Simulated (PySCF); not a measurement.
# Timings for C3H11P3: HCTH407, PBE0 and more

C3H11P3 (SMILES CP(CP)CP) has 17 atoms, and is taken here as neutral and with spin multiplicity 1. An NMR calculation at the PBE0/pcSseg-1 level (178 basis functions) needed 26 s in PySCF, on 1 thread of an Arm Neoverse V2.

Neighbour distances: C–P 1.84 to 1.87 Å, P–H 1.39 to 1.40 Å, C–H 1.09 to 1.10 Å. NMR calculations, run with PySCF 2.14.0 (with in-house routines). Settings: pcSseg-1 (178 functions); density fitting. Hardware for each run: 1 thread of an Arm Neoverse V2.

| Method | Mean C shielding (ppm) | Mean H shielding (ppm) | HOMO–LUMO gap (eV) | Wall time | Notes |
| --- | --- | --- | --- | --- | --- |
| HCTH407 | 160.2 | 29.77 | 5.34 | 19 s | also field gradients |
| PBE0 | 166.4 | 29.87 | 7.24 | 26 s | also field gradients and fields on a grid |
| ωB97X-D | 168.6 | 29.91 | 10.90 | 26 s | continuum solvent, chloroform |

No ratio to HCTH407 is drawn for PBE0 or ωB97X-D, since the runs differ in settings.

Times are wall-clock times, each measured once on a host shared with other jobs, which makes it rough. The results hold for the settings shown, and need not be converged.
